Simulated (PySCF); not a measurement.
How long does PBE0 take for C9H8?

C9H8 (SMILES C1=C(c2ccccc2)C1) has 17 atoms, and is taken here as neutral and with spin multiplicity 1. An NMR calculation at the PBE0/pcSseg-1 level (193 basis functions) took 25 s in PySCF, on 1 thread of an AMD EPYC 7B13 (Zen 3). Every run below took under a minute.

Neighbour distances: C–C 1.31 to 1.50 Å, C–H 1.06 to 1.09 Å. NMR calculations, run with PySCF 2.14.0 (with in-house routines). Settings: density fitting. Each one ran with 1 thread of an AMD EPYC 7B13 (Zen 3).

Method  Basis                     Mean C shielding (ppm)  Mean H shielding (ppm)  HOMO–LUMO gap (eV)  Wall time  Notes
LDA     def2-SVP (166 functions)  81.4                    25.44                   3.34                26 s
PBE0    pcSseg-1 (193 functions)  69.7                    25.58                   5.19                25 s       also field gradients

No ratio is drawn from the two times, since the runs differ in settings.

Each time is the wall time of a single run on a shared host, where other jobs can slow it. Results belong to these settings; their convergence is not shown here.
